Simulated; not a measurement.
# The cost of calculations on GaAlSi2H8

GaAlSi2H8 (SMILES [AlH2][SiH2][SiH2][GaH2]) has 12 atoms, and is taken here as neutral and with spin multiplicity 1. A run at the CCSD(T)/def2-TZVPP level (286 basis functions) needed 4.4 min, on 4 threads of an Arm Neoverse V1.

Neighbour distances include: Ga–Si 2.40 Å, Si–Si 2.36 Å, Al–Si 2.44 Å, Ga–H 1.57 Å. Single points, computed with an electronic-structure code. Each run used 4 threads of an Arm Neoverse V1.

| Method | Basis | Energy (hartree) | Correlation energy (hartree) | HOMO–LUMO gap (eV) | Dipole (D) | Wall time | Notes |
| --- | --- | --- | --- | --- | --- | --- | --- |
| BLYP-D4 | def2-TZVPP (286 functions) | −2751.13621 | – | 2.90 | – | 3.6 s |  |
| revPBE-D4 | def2-TZVPP (286 functions) | −2750.78055 | – | 3.00 | – | 3.2 s |  |
| B97M-V | def2-TZVPP (286 functions) | −2750.50454 | – | 3.24 | – | 15 s |  |
| r²SCAN-D4 | def2-TZVPP (286 functions) | −2750.97261 | – | 3.33 | 0.16 | 7.5 s | also forces |
| BHLYP-D4 | def2-TZVPP (286 functions) | −2751.05295 | – | 6.20 | – | 6.5 s |  |
| HSE06-D4 | def2-TZVPP (286 functions) | −2750.43602 | – | 3.85 | – | 6.5 s |  |
| PBE0-D4 | def2-TZVPP (286 functions) | −2750.45743 | – | 4.59 | – | 6.0 s |  |
| B2PLYP | def2-TZVPP (286 functions) | −2750.32692 | – | – | – | 9.0 s | 24 frozen orbitals |
| MP2 | def2-QZVPP (539 functions) | −2748.58388 | −0.83698 | – | – | 34 s | 24 frozen orbitals |
| RPA@PBE | def2-TZVPP (286 functions) | −2748.67208 | −1.07018 | – | – | 7.0 s | 24 frozen orbitals |
| CCSD(T) | def2-TZVPP (286 functions) | −2748.33622 | −0.65446 | – | – | 4.4 min | 24 frozen orbitals |

At the same numerical settings on the same kind of machine, B2PLYP/def2-TZVPP took about 2.5 times as long as BLYP-D4/def2-TZVPP, RPA@PBE/def2-TZVPP about 1.9 times and CCSD(T)/def2-TZVPP about 74 times. No ratio to BLYP-D4/def2-TZVPP is drawn for r²SCAN-D4/def2-TZVPP or MP2/def2-QZVPP, since the runs differ in settings.

The CCSD(T)/def2-TZVPP run was launched with `dft run in.yaml --threads 4 --pin off --events-out ev --progress --plain --max-ram 10444MiB`.

Times are wall-clock times, each measured once on a shared host, where other jobs can slow it. The program was a development build of December 2026, and later builds may differ in speed. Unless noted, its times include a search for a lower state from other starts. Results belong to these settings; their convergence is not shown here.
